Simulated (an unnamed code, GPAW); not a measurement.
# MgVO2F at 2 levels of theory: results, times and hardware

The system is a periodic cell of composition MgVO2F. A relaxation of cell and atoms at the r²SCAN level (5 atoms, 8×7×5 k mesh) needed 13 min in the unnamed code, on 2 threads of an Arm Neoverse V1.

Starting cell: 5 atoms, edges of 3.710, 4.002 and 5.693 Å, angles of 108°, 108.8° and 90°, 15.13 Å³ per atom. Relaxation of cell and atoms, run with the unnamed code. Settings: plane waves to 500 eV with PAW; an 8×7×5 k mesh; spin-polarised. r²SCAN took 13 min on 2 threads of an Arm Neoverse V1. Result: relaxed volume 14.34 Å³/atom, gap 0.57 eV, net moment 2.00 μB.

The cell is the same as at the start above. Single point with forces and stress, run with GPAW 26.7.0. Settings: plane waves to 800 eV with PAW; an 8×7×5 k mesh; spin-polarised; PBE. Result: no gap, pressure −3.1 GPa, largest force 0.349 eV/Å, net moment 2.00 μB.

The r²SCAN run was launched with `dft run input.yaml --threads 2 --pin off --max-ram 5632MiB --backend cpu --events-out ev --progress --plain --runs-dir out`.

Times are wall-clock times, each measured once on a shared host, where other jobs can slow it. The unnamed code was a development build of December 2026, and later builds may differ in speed. With spin, its times can include a search for a lower state. Gaps are read on the k mesh, which can miss the band edges. Some runs may not have reached the lowest state. Results belong to these settings; their convergence is not shown here.
